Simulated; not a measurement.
# Timings for CH4AlClSi: HF and r²SCAN

CH4AlClSi (SMILES C[Si][AlH][Cl]) has 8 atoms, and is taken here as neutral and with spin multiplicity 1. A run at the r²SCAN-D4/def2-SVP level (88 basis functions) took 5.4 s, on 1 thread of an AMD EPYC (Zen 3). Every run below took under ten seconds.

Neighbour distances include: Al–Cl 2.05 Å, Al–Si 2.42 Å, Si–C 1.93 Å, Al–H 1.59 Å. Single points, computed with an electronic-structure code. Hardware for each run: 1 thread of an AMD EPYC (Zen 3).
- r²SCAN-D4 (def2-SVP, 88 functions; no search from other starts): 5.4 s; energy −1032.16974 hartree
- HF (STO-3G, 36 functions): 0.69 s; energy −1018.95169 hartree

No ratio is drawn from the two times, since the runs differ in settings.

The r²SCAN-D4/def2-SVP run was launched with `dft run input.yaml --threads 1 --pin off --max-ram 2610MiB --events-out events.jsonl --progress --plain --runs-dir runs`.

Times are wall-clock times, each measured once on a shared host, where other jobs can slow it. The times of the program are those of a development build of December 2026. Unless noted, its times include a search for a lower state from other starts. Results belong to these settings; their convergence is not shown here.
